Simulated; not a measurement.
# GaSiNH3 at 2 levels of theory: results, times and hardware

GaSiNH3 (SMILES [NH2][Ga][SiH]) has 6 atoms, and is taken here as neutral and with spin multiplicity 2. A run at the r²SCAN-D4/def2-SVP level (79 basis functions) finished in 9.0 s, on 1 thread of an AMD EPYC (Zen 3). Every run below took under a minute.

Neighbour distances: Ga–Si 2.45 Å, Ga–N 1.89 Å, Si–H 1.54 Å, N–H 1.02 Å. Single points, computed with an electronic-structure code. Settings: unrestricted. Each one ran with 1 thread of an AMD EPYC (Zen 3).

| Method | Basis | Energy (hartree) | Wall time | Notes |
| --- | --- | --- | --- | --- |
| r²SCAN-D4 | def2-SVP (79 functions) | −2270.40905 | 9.0 s | no search from other starts |
| HF | STO-3G (35 functions) | −2241.97268 | 18 s |  |

No ratio is drawn from the two times, since the runs differ in settings. ⟨S²⟩ of the unrestricted determinant reaches 1.83, against 0.75 for a pure spin state.

The r²SCAN-D4/def2-SVP run was launched with `dft run input.yaml --threads 1 --pin off --max-ram 2610MiB --events-out events.jsonl --progress --plain --runs-dir runs`.

Each time is the wall time of a single run on a shared host, where other jobs can slow it. The program was a development build of December 2026, and later builds may differ in speed. Unless noted, its times include a search for a lower state from other starts. Results belong to these settings; their convergence is not shown here.
